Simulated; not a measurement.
# The cost of calculations on GeH4O

GeH4O has 6 atoms, and is taken here as neutral and with spin multiplicity 1. A run at the CCSD(T)/def2-TZVPP level (135 basis functions) took 12 s, on 2 threads of an Intel Xeon Platinum 8175M (Skylake). Every run below took under a minute.

Neighbour distances: Ge–O 2.23 Å, Ge–H 1.59 to 1.60 Å, O–H 0.96 Å. Single points, computed with an electronic-structure code. Each one ran with 2 threads of an Intel Xeon Platinum 8175M (Skylake).

| Method | Basis | Energy (hartree) | Correlation energy (hartree) | HOMO–LUMO gap (eV) | Wall time | Notes |
| --- | --- | --- | --- | --- | --- | --- |
| LDA | def2-TZVPP (135 functions) | −2150.89318 | – | – | 0.80 s |  |
| PBE-D4 | def2-TZVPP (135 functions) | −2154.23055 | – | – | 1.3 s |  |
| B97M-V | def2-TZVPP (135 functions) | −2154.21641 | – | – | 3.9 s |  |
| r²SCAN-D4 | def2-TZVPP (135 functions) | −2154.57859 | – | – | 2.4 s |  |
| HF | STO-3G (27 functions) | −2127.82632 | – | – | 0.15 s |  |
| B3LYP-D4 | def2-TZVPP (135 functions) | −2154.68918 | – | – | 1.6 s |  |
| PBE0-D4 | def2-TZVPP (135 functions) | −2154.28400 | – | 4.81 | 1.5 s |  |
| ωB97M-V | def2-TZVPP (135 functions) | −2154.47933 | – | – | 4.3 s |  |
| PBE-QIDH | def2-TZVPP (135 functions) | −2153.94123 | – | – | 2.9 s | 10 frozen orbitals |
| MP2 | def2-QZVPP (266 functions) | −2153.39529 | −0.79518 | – | 10 s | 10 frozen orbitals |
| RPA@PBE | def2-TZVPP (135 functions) | −2153.33293 | −0.81741 | – | 2.6 s | 10 frozen orbitals |
| CCSD(T) | def2-TZVPP (135 functions) | −2153.09965 | −0.54559 | – | 12 s | 10 frozen orbitals |

At the same numerical settings on the same kind of machine, PBE-QIDH/def2-TZVPP took about 2.2 times as long as PBE-D4/def2-TZVPP, RPA@PBE/def2-TZVPP about 2.0 times and CCSD(T)/def2-TZVPP about 9.2 times. No ratio to PBE-D4/def2-TZVPP is drawn for MP2/def2-QZVPP, since the runs differ in settings.

The CCSD(T)/def2-TZVPP run was launched with `dft run in.yaml --threads 2 --pin off --events-out ev --progress --plain --max-ram 4352MiB`.

Each time is the wall time of a single run on a shared host, where other jobs can slow it. The times of the program are those of a development build of December 2026. Unless noted, its times include a search for a lower state from other starts. Results belong to these settings; their convergence is not shown here.
